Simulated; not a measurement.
# Timings for Ti36HO72: PBEsol and HSE06

The system is a supercell of composition Ti36HO72 with a charge of +1 per cell. A relaxation of the atoms at the HSE06 level (109 atoms, 1×1×1 shifted k mesh) needed 58 s, on one NVIDIA GB200 GPU and 8 threads of an Arm Neoverse V2. Every run below took under a minute.

Starting cell: 109 atoms, edges of 11.311, 11.311 and 9.548 Å, angles of 90°, 11.21 Å³ per atom. Relaxation of the atoms, computed with an electronic-structure code. Further output: populations and analysis of states. Settings: plane waves to 420 eV with PAW; a 1×1×1 shifted k mesh; no spin polarisation; symmetry off. HSE06 took 58 s on one NVIDIA GB200 GPU and 8 threads of an Arm Neoverse V2. Result: gap 4.14 eV.

Starting cell: 109 atoms, edges of 11.311, 11.311 and 9.548 Å, angles of 90°, 11.21 Å³ per atom. Its atoms' positions may differ from those above. Relaxation of the atoms, computed with an electronic-structure code. Further output: populations. Settings: plane waves to 420 eV with PAW; a 1×1×1 shifted k mesh; no spin polarisation; symmetry off. PBEsol took 15 s on one NVIDIA GB200 GPU and 8 threads of an Arm Neoverse V2. Result: gap 2.56 eV.

The HSE06 run was launched with `dft run in.yaml --threads 8 --pin off --max-ram 118750MiB --runs-dir r --events-out ev --progress --plain --backend cuda --devices 0, --max-vram 170GiB`.

Each time is the wall time of a single run on a shared host, where other jobs can slow it. Other jobs may have used the GPU too. The times of the program are those of a development build of December 2026. Gaps lie between the cell's highest filled and lowest empty level on the k mesh. The results hold for the settings shown, and need not be converged.
